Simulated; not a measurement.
# How long does CCSD(T) take for C5H4BN?

C5H4BN (SMILES N#CB1C=CC=C1) has 11 atoms, and is taken here as neutral and with spin multiplicity 1. A run at the CCSD(T)/def2-SVP level (118 basis functions) took 49 s, on 2 threads of an Intel Xeon at 2.5 GHz (Skylake/Cascade Lake).

Neighbour distances: C–N 1.16 Å, C–C 1.35 to 1.51 Å, B–C 1.54 to 1.57 Å, C–H 1.09 Å. Single points, computed with an electronic-structure code. Each one ran with 2 threads of an Intel Xeon at 2.5 GHz (Skylake/Cascade Lake).

| Method | Basis | Energy (hartree) | Correlation energy (hartree) | Wall time | Notes |
| --- | --- | --- | --- | --- | --- |
| MP2 | def2-TZVPP (273 functions) | −271.89718 | −1.03857 | 39 s | 7 frozen orbitals |
| CCSD(T) | def2-SVP (118 functions) | −271.49744 | −0.94176 | 49 s | 7 frozen orbitals |

No cost ratio is given, since the runs differ in settings.

Another geometry was used too. Neighbour distances: C–N 1.15 Å, C–C 1.34 to 1.49 Å, B–C 1.51 to 1.58 Å, C–H 1.08 Å. Single point, run with an electronic-structure code. Settings: def2-SVP (118 functions); no search from other starts. r²SCAN-D4 took 6.1 s on 2 threads of an Intel Xeon at 2.5 GHz (Skylake/Cascade Lake). Result: energy −272.10670 hartree, HOMO–LUMO gap 1.71 eV.

The CCSD(T)/def2-SVP run was launched with `dft run input.yaml --threads 2 --pin off --max-ram 5220MiB --events-out events.jsonl --progress --plain --runs-dir runs`.

Each time is the wall time of a single run on a host shared with other jobs, which makes it rough. The program was a development build of December 2026, and later builds may differ in speed. Unless noted, its times include a search for a lower state from other starts. Results belong to these settings; their convergence is not shown here.
